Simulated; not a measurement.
# C2H3CaP: results and run times by method

C2H3CaP has 7 atoms, and is taken here as neutral and with spin multiplicity 1. A run at the r²SCAN-D4/def2-SVP level (85 basis functions) finished in 1.8 s, on 2 threads of an Arm Neoverse V1.

Neighbour distances include: Ca–P 2.61 Å, Ca–C 2.68 Å, C–P 1.76 Å, C–C 1.21 Å. Single points, computed with an electronic-structure code. Hardware for each run: 2 threads of an Arm Neoverse V1.

| Method | Basis | Energy (hartree) | Wall time | Notes |
| --- | --- | --- | --- | --- |
| r²SCAN-D4 | def2-SVP (85 functions) | −1096.50307 | 1.8 s | no search from other starts |
| HF | STO-3G (35 functions) | −1083.27076 | 0.19 s |  |

No ratio is drawn from the two times, since the runs differ in settings.

The r²SCAN-D4/def2-SVP run was launched with `dft run input.yaml --threads 2 --pin off --max-ram 4350MiB --events-out events.jsonl --progress --plain --runs-dir runs`.

Each time is the wall time of a single run on a host shared with other jobs, which makes it rough. The times of the program are those of a development build of December 2026. Unless noted, its times include a search for a lower state from other starts. Results belong to these settings; their convergence is not shown here.
